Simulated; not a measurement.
# CH3OSSi at 2 levels of theory: results, times and hardware

CH3OSSi (SMILES O=[Si+]CS) has 7 atoms, and is taken here with a charge of +1 and with spin multiplicity 1. A run at the r²SCAN-D4/def2-SVP level (79 basis functions) took 1.3 s, on 1 thread of an Intel Xeon Platinum 8488C (Sapphire Rapids). Every run below took under ten seconds.

Neighbour distances include: C–S 1.90 Å, Si–O 1.49 Å, Si–C 1.86 Å, S–H 1.34 Å. Single points, run with an electronic-structure code. Each one ran with 1 thread of an Intel Xeon Platinum 8488C (Sapphire Rapids).

| Method | Basis | Energy (hartree) | Wall time | Notes |
| --- | --- | --- | --- | --- |
| r²SCAN-D4 | def2-SVP (79 functions) | −802.05779 | 1.3 s | no search from other starts |
| HF | STO-3G (31 functions) | −791.49519 | 0.16 s |  |

No ratio is drawn from the two times, since the runs differ in settings.

The r²SCAN-D4/def2-SVP run was launched with `dft run input.yaml --threads 1 --pin off --max-ram 2610MiB --events-out events.jsonl --progress --plain --runs-dir runs`.

Times are wall-clock times, each measured once on a host shared with other jobs, which makes it rough. The times of the program are those of a development build of December 2026. Unless noted, its times include a search for a lower state from other starts. The results hold for the settings shown, and need not be converged.
